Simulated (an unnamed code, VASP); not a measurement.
# PtSe2 at 4 levels of theory: results, times and hardware

The system is a crystal of composition PtSe2. A run at the HSE06 level (3 atoms, 4×4×4 k mesh) took 12 min in VASP, with 1 MPI rank on an Intel Xeon 6975P-C (Granite Rapids).

Cell: 3 atoms, space group Fm-3m, edges of 4.428 Å, angles of 60°, 20.46 Å³ per atom. Single points, run with VASP 6.6.1. Settings: plane waves to 520 eV with PAW (Pt, Se); no spin polarisation.

| Method | k mesh | Gap (eV) | Pressure (GPa) | Wall time | Hardware |
| --- | --- | --- | --- | --- | --- |
| LDA | 8×8×8 | none | −5.6 | 32 s | 1 MPI rank, Intel Xeon Platinum 8488C (Sapphire Rapids) |
| PBE | 8×8×8 | none | 1.4 | 45 s | 1 MPI rank, Intel Xeon Platinum 8488C (Sapphire Rapids) |
| r²SCAN | 8×8×8 | none | −0.1 | 1.8 min | 1 MPI rank, Intel Xeon Platinum 8488C (Sapphire Rapids) |
| HSE06 | 4×4×4 | none | −2.5 | 12 min | 1 MPI rank, Intel Xeon 6975P-C (Granite Rapids) |

No ratio to PBE is drawn for r²SCAN or HSE06, because of different hardware or settings or possibly different loads on the hosts. The times of r²SCAN and HSE06 include a first step with PBE, which took 32 s and 6.7 s.

Starting cell: 3 atoms, space group Fm-3m, edges of 4.449 Å, angles of 60°, 20.76 Å³ per atom. Relaxations of cell and atoms, computed with the unnamed code. Settings: a 6×6×6 k mesh; no spin polarisation. Each one ran with 2 threads of an Arm Neoverse V1.

| Method | Basis | Relaxed volume (Å³/atom) | Gap (eV) |
| --- | --- | --- | --- |
| LDA | PAW, 420 eV | 19.48 | none |
| r²SCAN | PAW, 500 eV | 20.46 | none |

Starting cell: 3 atoms, space group Fm-3m, edges of 4.428 Å, angles of 60°, 20.46 Å³ per atom. Relaxation of cell and atoms, run with the unnamed code. Settings: plane waves to 420 eV with PAW; a 4×4×4 k mesh; no spin polarisation. HSE06 result: relaxed volume 20.07 Å³/atom, no gap.

Each step of the HSE06 (VASP) run was launched with `mpirun -np 1 vasp_std > vasp.out`.

Each time is the wall time of a single run on a host shared with other jobs, which makes it rough. The unnamed code was a development build of December 2026. Results belong to these settings; their convergence is not shown here.
